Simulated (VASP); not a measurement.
# The cost of calculations on ErS

The system is a crystal of composition ErS. A run at the r²SCAN level (2 atoms, 6×6×6 k mesh) needed 37 min in VASP, with 1 MPI rank on an Intel Xeon Platinum 8259CL (Cascade Lake).

Cell: 2 atoms, space group Fm-3m, edges of 3.848 Å, angles of 60°, 20.15 Å³ per atom. Single points with populations, computed with VASP 6.6.1. Settings: spin-polarised.

| Method | Basis | k mesh | Gap (eV) | Pressure (GPa) | Net moment (μB) | Wall time | Hardware | Notes |
| --- | --- | --- | --- | --- | --- | --- | --- | --- |
| PBE | PAW (Er, S), 520 eV | 8×8×8 | none | 5.6 | 2.30 | 64 s | 1 MPI rank, AMD EPYC 9R45 (Zen 5) |  |
| SCAN | PAW (Er, S), 520 eV | 6×6×6 | none | 2.7 | 2.38 | 35 min | 1 MPI rank, Intel Xeon Platinum 8259CL (Cascade Lake) | also bands on a path |
| r²SCAN | PAW (Er, S), 520 eV | 6×6×6 | none | 3.3 | 2.68 | 37 min | 1 MPI rank, Intel Xeon Platinum 8259CL (Cascade Lake) | also bands on a path |
| r²SCAN | PAW (Er, S), 800 eV | 10×10×10 | none | 4.1 | 2.40 | 6.4 min | 1 MPI rank, Intel Xeon 6975P-C (Granite Rapids) |  |

No ratio to PBE is drawn for SCAN, r²SCAN (6×6×6 mesh) or r²SCAN (10×10×10 mesh), since the runs differ in hardware and settings. The time of r²SCAN (10×10×10 mesh) includes a first step with PBE, which took 1.9 min.

The r²SCAN (6×6×6 mesh) run was launched with `mpirun -np 1 vasp_std > vasp.out`.

Each time is the wall time of a single run on a host shared with other jobs, which makes it rough. Some runs may not have reached the lowest state. The results hold for the settings shown, and need not be converged.
